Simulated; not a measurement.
# The cost of calculations on WGa31As32

The system is a supercell of composition WGa31As32 with a charge of +1 per cell. A run at the HSE06 level (64 atoms, 1×1×1 shifted k mesh) finished in 54 s, on one NVIDIA GB200 GPU and 8 threads of an Arm Neoverse V2. Every run below took under a minute.

Cell: 64 atoms, edges of 11.320 Å, angles of 90°, 22.67 Å³ per atom. Single point with forces, populations and analysis of states, run with an electronic-structure code. Settings: plane waves to 420 eV with PAW; a 1×1×1 shifted k mesh; no spin polarisation; symmetry off. HSE06 took 54 s on one NVIDIA GB200 GPU and 8 threads of an Arm Neoverse V2. Result: largest force 0.314 eV/Å.

At one k point in this cell, the results of HSE06 may be off.

Starting cell: 64 atoms, edges of 11.320 Å, angles of 90°, 22.67 Å³ per atom. Its atoms' positions may differ from those above. Relaxation of the atoms, run with an electronic-structure code. Further output: populations. Settings: plane waves to 420 eV with PAW; a 1×1×1 shifted k mesh; no spin polarisation; symmetry off. PBEsol took 5.4 s on one NVIDIA GB200 GPU and 8 threads of an Arm Neoverse V2. Result: no gap.

The HSE06 run was launched with `dft run in.yaml --threads 8 --pin off --max-ram 118750MiB --runs-dir r --events-out ev --progress --plain --backend cuda --devices 0, --max-vram 170GiB`.

Times are wall-clock times, each measured once on a host shared with other jobs, which makes it rough. Other jobs may have used the GPU too. The program was a development build of December 2026, and later builds may differ in speed. The 1×1×1 mesh is coarse, and a denser one would cost more. The results hold for the settings shown, and need not be converged.
